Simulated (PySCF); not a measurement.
# How long does B3LYP take for C2H8OSeSi?

C2H8OSeSi (SMILES CC[SiH](O)[SeH]) has 13 atoms, and is taken here as neutral and with spin multiplicity 1. An NMR calculation at the B3LYP/pcSseg-1 level (156 basis functions) needed 24 s in PySCF, on 1 thread of an Arm Neoverse N1. Every run below took under a minute.

Neighbour distances include: Si–Se 2.29 Å, Si–O 1.67 Å, Si–C 1.87 Å, C–C 1.53 Å. NMR calculations, computed with PySCF 2.14.0 (with in-house routines). Settings: pcSseg-1 (156 functions); density fitting. Hardware for each run: 1 thread of an Arm Neoverse N1.
- BLYP: 32 s; mean C shielding 161.2 ppm, mean H shielding 29.74 ppm, HOMO–LUMO gap 4.98 eV
- PBE: 32 s; mean C shielding 166.8 ppm, mean H shielding 29.52 ppm, HOMO–LUMO gap 5.09 eV
- B3LYP: 24 s; mean C shielding 166.4 ppm, mean H shielding 29.79 ppm, HOMO–LUMO gap 6.63 eV
- PBE0: 24 s; mean C shielding 172.6 ppm, mean H shielding 29.63 ppm, HOMO–LUMO gap 7.15 eV
- mPW1PW91: 24 s; mean C shielding 171.6 ppm, mean H shielding 29.69 ppm, HOMO–LUMO gap 7.16 eV

At the same numerical settings on the same kind of machine, PBE0 took about 0.74 times as long as PBE. A ratio under one can come from fewer iterations or a quieter host.

Each time is the wall time of a single run on a shared host, where other jobs can slow it. Results belong to these settings; their convergence is not shown here.
